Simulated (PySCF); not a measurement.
# The cost of calculations on C5H14OSi2

C5H14OSi2 (SMILES CCCC1C[SiH2]O[SiH2]1) has 22 atoms, and is taken here as neutral and with spin multiplicity 1. An NMR calculation at the PBE0/pcSseg-1 level (220 basis functions) took 81 s in PySCF, on 1 thread of an Arm Neoverse N1.

Neighbour distances include: Si–O 1.68 Å, Si–C 1.89 to 1.91 Å, C–C 1.52 to 1.55 Å, Si–H 1.49 to 1.50 Å. NMR calculations, run with PySCF 2.14.0 (with in-house routines). Settings: pcSseg-1 (220 functions); density fitting. Each one ran with 1 thread of an Arm Neoverse N1.
- KT2: 1.7 min; mean C shielding 155.4 ppm, mean H shielding 28.85 ppm, HOMO–LUMO gap 6.10 eV
- PBE0 (continuum solvent, tetrahydrofuran): 81 s; mean C shielding 159.3 ppm, mean H shielding 29.02 ppm, HOMO–LUMO gap 8.29 eV

No cost ratio is given, since the runs differ in settings.

Times are wall-clock times, each measured once on a host shared with other jobs, which makes it rough. The results hold for the settings shown, and need not be converged.
